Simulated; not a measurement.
How long does MP2 take for InClF2?

InClF2 has 4 atoms, and is taken here with a charge of +1 and with spin multiplicity 2. A run at the MP2/def2-TZVP level (149 basis functions) needed 34 s, on 1 thread of an Arm Neoverse V1. Every run below took under five minutes.

Neighbour distances: In–Cl 2.71 Å, In–F 1.90 Å. Single points, computed with an electronic-structure code. Settings: def2-TZVP (149 functions); unrestricted; core potential. Hardware for each run: 1 thread of an Arm Neoverse V1.

Method   Energy (hartree)  Correlation energy (hartree)  Wall time  Notes
PBE      −849.43321        –                             56 s
r²SCAN   −849.76158        –                             3.0 min
HF       −847.40924        –                             40 s
B3LYP    −849.87894        –                             52 s
PBE0-D4  −849.45885        –                             45 s
ωB97M-V  −849.67951        –                             2.6 min
MP2      −848.32395        −0.91470                      34 s       11 frozen orbitals

No ratio to PBE is drawn for the higher levels, because of searches for a lower state.

The MP2 run was launched with:
    dft run input.yaml --threads 1 --pin off --max-ram 3480MiB --events-out events.jsonl --progress --plain --runs-dir runs

Each time is the wall time of a single run on a shared host, where other jobs can slow it. The program was a development build of December 2026, and later builds may differ in speed. Unless noted, its times include a search for a lower state from other starts. The results hold for the settings shown, and need not be converged.
